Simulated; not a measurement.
# B2SiH5OCl at 3 levels of theory: results, times and hardware

B2SiH5OCl has 10 atoms, and is taken here as neutral and with spin multiplicity 1. A run at the CCSD(T)/def2-SVP level (103 basis functions) finished in 4.8 s, on 2 threads of an Intel Xeon 6975P-C (Granite Rapids). Every run below took under ten seconds.

Neighbour distances include: B–Cl 1.86 to 2.13 Å, Si–O 1.76 Å, B–Si 2.02 Å, B–O 1.31 Å. Single points, computed with an electronic-structure code. Each run used 2 threads of an Intel Xeon 6975P-C (Granite Rapids).
- MP2 (def2-TZVPP, 247 functions; 13 frozen orbitals): 5.1 s; energy −876.50165 hartree, correlation energy −0.75747 hartree
- CCSD(T) (def2-SVP, 103 functions; 13 frozen orbitals): 4.8 s; energy −875.99849 hartree, correlation energy −0.66354 hartree

No ratio is drawn from the two times, since the runs differ in settings.

Another geometry was used too. Neighbour distances include: B–Cl 1.80 to 1.98 Å, Si–O 1.74 Å, B–Si 1.99 Å, B–O 1.28 Å. Single point, run with an electronic-structure code. Settings: def2-SVP (103 functions); no search from other starts. r²SCAN-D4 took 0.99 s on 2 threads of an Intel Xeon 6975P-C (Granite Rapids). Result: energy −877.24518 hartree, HOMO–LUMO gap 5.99 eV.

The CCSD(T)/def2-SVP run was launched with `dft run input.yaml --threads 2 --pin off --max-ram 4350MiB --events-out events.jsonl --progress --plain --runs-dir runs`.

Each time is the wall time of a single run on a host shared with other jobs, which makes it rough. The program was a development build of December 2026, and later builds may differ in speed. Unless noted, its times include a search for a lower state from other starts. Results belong to these settings; their convergence is not shown here.
